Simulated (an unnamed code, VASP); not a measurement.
# What HSE06 cost for Be11ZnO12

The system is an interface cell of composition Be11ZnO12. A run at the HSE06 level (24 atoms, 4×4×1 k mesh) finished in 44 s in the unnamed code, on one NVIDIA H100 GPU and 2 threads of an AMD EPYC 7R13 (Zen 3).

Cell: 24 atoms, edges of 2.693, 2.693 and 27.042 Å, angles of 90°, 90° and 120°. Single point with forces, populations, fields on a grid and analysis of states, run with the unnamed code. Settings: plane waves to 420 eV with PAW; a 4×4×1 k mesh; no spin polarisation. HSE06 took 44 s on one NVIDIA H100 GPU and 2 threads of an AMD EPYC 7R13 (Zen 3). Result: gap 3.54 eV, largest force 0.409 eV/Å.

A busy host probably lengthened the run of HSE06.

The cell is the same as above. Single point with forces and stress, computed with VASP 6.6.1. Settings: plane waves to 520 eV with PAW (Be, O, Zn); a 6×6×1 k mesh; no spin polarisation. Result: gap 1.82 eV, largest force 0.125 eV/Å.

The HSE06 run was launched with `dft run in.yaml --threads 2 --pin off --max-ram 20900MiB --runs-dir r --events-out ev --progress --plain --backend cuda --devices 0, --max-vram 18GiB`.

Times are wall-clock times, each measured once on a host shared with other jobs, which makes it rough. Other jobs may have used the GPU too. The times of the unnamed code are those of a development build of December 2026. Gaps lie between the cell's highest filled and lowest empty level on the k mesh. The results hold for the settings shown, and need not be converged.
